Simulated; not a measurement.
# How long does CCSD(T) take for C2H8BNSi?

C2H8BNSi (SMILES BC(=C)N[SiH3]) has 13 atoms, and is taken here as neutral and with spin multiplicity 1. A run at the CCSD(T)/def2-TZVPP level (278 basis functions) finished in 2.9 min, on 4 threads of an Arm Neoverse V2. Every run below took under five minutes.

Neighbour distances include: Si–N 1.73 Å, C–N 1.39 Å, C–C 1.35 Å, B–C 1.54 Å. Single points, computed with an electronic-structure code. Each one ran with 4 threads of an Arm Neoverse V2.

| Method | Basis | Energy (hartree) | Correlation energy (hartree) | HOMO–LUMO gap (eV) | Dipole (D) | Wall time | Notes |
| --- | --- | --- | --- | --- | --- | --- | --- |
| LDA | def2-TZVPP (278 functions) | −447.49244 | – | 2.41 | – | 1.4 s |  |
| revPBE-D4 | def2-TZVPP (278 functions) | −450.08095 | – | 2.55 | – | 2.4 s |  |
| B97M-V | def2-TZVPP (278 functions) | −450.09311 | – | 2.94 | – | 10 s |  |
| r²SCAN-D4 | def2-TZVPP (278 functions) | −450.03687 | – | 2.91 | 1.50 | 5.5 s | also forces |
| HF | def2-TZVP (209 functions) | −448.51088 | – | – | 1.21 | 1.9 s | also forces |
| HSE06-D4 | def2-TZVPP (278 functions) | −449.82703 | – | 3.70 | – | 3.3 s |  |
| PBE0-D4 | def2-TZVPP (278 functions) | −449.84415 | – | 4.48 | – | 3.1 s |  |
| r²SCANh-D4 | def2-TZVPP (278 functions) | −450.02896 | – | 3.64 | – | 5.5 s |  |
| PBE-QIDH | def2-TZVPP (278 functions) | −449.72696 | – | – | – | 7.0 s | 9 frozen orbitals |
| MP2 | def2-QZVPP (538 functions) | −449.34154 | −0.81131 | – | – | 30 s | 9 frozen orbitals |
| RPA@PBE | def2-TZVPP (278 functions) | −449.77509 | −1.32057 | – | – | 6.0 s | 9 frozen orbitals |
| CCSD(T) | def2-TZVPP (278 functions) | −449.36146 | −0.84803 | – | – | 2.9 min | 9 frozen orbitals |

On like hardware and at like settings, PBE-QIDH/def2-TZVPP took about 4.8 times as long as LDA/def2-TZVPP, RPA@PBE/def2-TZVPP about 4.1 times and CCSD(T)/def2-TZVPP about 120 times. No ratio to LDA/def2-TZVPP is drawn for r²SCAN-D4/def2-TZVPP or MP2/def2-QZVPP, since the runs differ in settings.

The CCSD(T)/def2-TZVPP run was launched with `dft run in.yaml --threads 4 --pin off --events-out ev --progress --plain --max-ram 10444MiB`.

Times are wall-clock times, each measured once on a host shared with other jobs, which makes it rough. The program was a development build of December 2026, and later builds may differ in speed. Unless noted, its times include a search for a lower state from other starts. Results belong to these settings; their convergence is not shown here.
